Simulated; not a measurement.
CH2AlFSi: results and run times by method

CH2AlFSi (SMILES [F][AlH-]1[CH]=[Si+]1) has 6 atoms, and is taken here as neutral and with spin multiplicity 3, which need not be its ground state. A run at the r²SCAN-D4/def2-SVP level (74 basis functions) needed 6.9 s, on 1 thread of an Arm Neoverse V1. Every run below took under ten seconds.

Neighbour distances include: Al–Si 2.47 Å, Al–F 1.66 Å, Si–C 1.87 Å, Al–C 2.02 Å. Single points, computed with an electronic-structure code. Settings: unrestricted. Each one ran with 1 thread of an Arm Neoverse V1.

Method     Basis                    Energy (hartree)  Wall time  Notes
r²SCAN-D4  def2-SVP (74 functions)  −670.60319        6.9 s      no search from other starts
HF         STO-3G (30 functions)    −661.09378        0.36 s

No ratio is drawn from the two times, since the runs differ in settings.

The r²SCAN-D4/def2-SVP run was launched with:
    dft run input.yaml --threads 1 --pin off --max-ram 2610MiB --events-out events.jsonl --progress --plain --runs-dir runs

Times are wall-clock times, each measured once on a shared host, where other jobs can slow it. The times of the program are those of a development build of December 2026. Unless noted, its times include a search for a lower state from other starts. The results hold for the settings shown, and need not be converged.
